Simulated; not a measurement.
# Timings for C6H9N: r²SCAN, CCSD(T) and more

C6H9N (SMILES CC1C=CC=NC1) has 16 atoms, and is taken here as neutral and with spin multiplicity 1. A run at the CCSD(T)/def2-SVP level (143 basis functions) needed 42 s, on 2 threads of an Intel Xeon Platinum 8488C (Sapphire Rapids). Every run below took under a minute.

Neighbour distances: C–N 1.28 to 1.46 Å, C–C 1.34 to 1.54 Å, C–H 1.09 to 1.11 Å. Single points, computed with an electronic-structure code. Each run used 2 threads of an Intel Xeon Platinum 8488C (Sapphire Rapids).

| Method | Basis | Energy (hartree) | Correlation energy (hartree) | Wall time | Notes |
| --- | --- | --- | --- | --- | --- |
| MP2 | def2-TZVPP (343 functions) | −288.15095 | −1.18632 | 22 s | 7 frozen orbitals |
| CCSD(T) | def2-SVP (143 functions) | −287.72760 | −1.07846 | 42 s | 7 frozen orbitals |

No cost ratio is given, since the runs differ in settings.

Another geometry was used too. Neighbour distances: C–N 1.26 to 1.44 Å, C–C 1.33 to 1.54 Å, C–H 1.08 to 1.10 Å. Single point, computed with an electronic-structure code. Settings: def2-SVP (143 functions); no search from other starts. r²SCAN-D4 took 2.4 s on 2 threads of an Intel Xeon Platinum 8488C (Sapphire Rapids). Result: energy −288.38399 hartree.

The CCSD(T)/def2-SVP run was launched with `dft run input.yaml --threads 2 --pin off --max-ram 5220MiB --events-out events.jsonl --progress --plain --runs-dir runs`.

Each time is the wall time of a single run on a shared host, where other jobs can slow it. The program was a development build of December 2026, and later builds may differ in speed. Unless noted, its times include a search for a lower state from other starts. Results belong to these settings; their convergence is not shown here.
